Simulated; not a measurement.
# The cost of calculations on GaAlSiH5

GaAlSiH5 has 8 atoms, and is taken here with a charge of −1 and with spin multiplicity 1. A run at the r²SCAN-D4/def2-SVPD level (126 basis functions) finished in 2.0 s, on 2 threads of an Intel Xeon Platinum 8375C (Ice Lake). Every run below took under ten seconds.

Neighbour distances: Ga–Al 2.74 Å, Al–Si 2.65 Å, Al–H 1.53 to 1.62 Å. No bond of normal length joins GaAlSiH2, H, H and H, which come within 2.03 Å. Single points, computed with an electronic-structure code. Each one ran with 2 threads of an Intel Xeon Platinum 8375C (Ice Lake).

| Method | Basis | Energy (hartree) | HOMO–LUMO gap (eV) | Wall time | Notes |
| --- | --- | --- | --- | --- | --- |
| r²SCAN-D4 | def2-SVPD (126 functions) | −2459.18822 | 1.21 | 2.0 s | no search from other starts |
| HF | STO-3G (41 functions) | −2427.82695 | – | 0.83 s |  |

No ratio is drawn from the two times, since the runs differ in settings. The highest filled level lies above zero in at least one run, where the extra charge is then held only by the finite basis.

The r²SCAN-D4/def2-SVPD run was launched with `dft run input.yaml --threads 2 --pin off --max-ram 4350MiB --events-out events.jsonl --progress --plain --runs-dir runs`.

Times are wall-clock times, each measured once on a shared host, where other jobs can slow it. The program was a development build of December 2026, and later builds may differ in speed. Unless noted, its times include a search for a lower state from other starts. The results hold for the settings shown, and need not be converged.
